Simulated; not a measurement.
# The cost of calculations on SnNSe

SnNSe (SMILES N#[Se]#[Sn]) has 3 atoms, and is taken here as neutral and with spin multiplicity 2. A run at the r²SCAN-D4/def2-SVP level (72 basis functions) needed 7.5 s, on 1 thread of an Intel Xeon at 2.5 GHz (Skylake/Cascade Lake). Every run below took under a minute.

Neighbour distances: Sn–Se 2.44 Å, N–Se 1.64 Å. Single points, computed with an electronic-structure code. Settings: unrestricted. Each run used 1 thread of an Intel Xeon at 2.5 GHz (Skylake/Cascade Lake).
- r²SCAN-D4 (def2-SVP, 72 functions; no search from other starts; core potential): 7.5 s; energy −2670.20626 hartree
- HF (STO-3G, 50 functions): 37 s; energy −8390.50424 hartree

No ratio is drawn from the two times, since the runs differ in settings. ⟨S²⟩ of the unrestricted determinant reaches 1.76, against 0.75 for a pure spin state.

The r²SCAN-D4/def2-SVP run was launched with `dft run input.yaml --threads 1 --pin off --max-ram 2610MiB --events-out events.jsonl --progress --plain --runs-dir runs`.

Times are wall-clock times, each measured once on a shared host, where other jobs can slow it. The program was a development build of December 2026, and later builds may differ in speed. Unless noted, its times include a search for a lower state from other starts. Results belong to these settings; their convergence is not shown here.
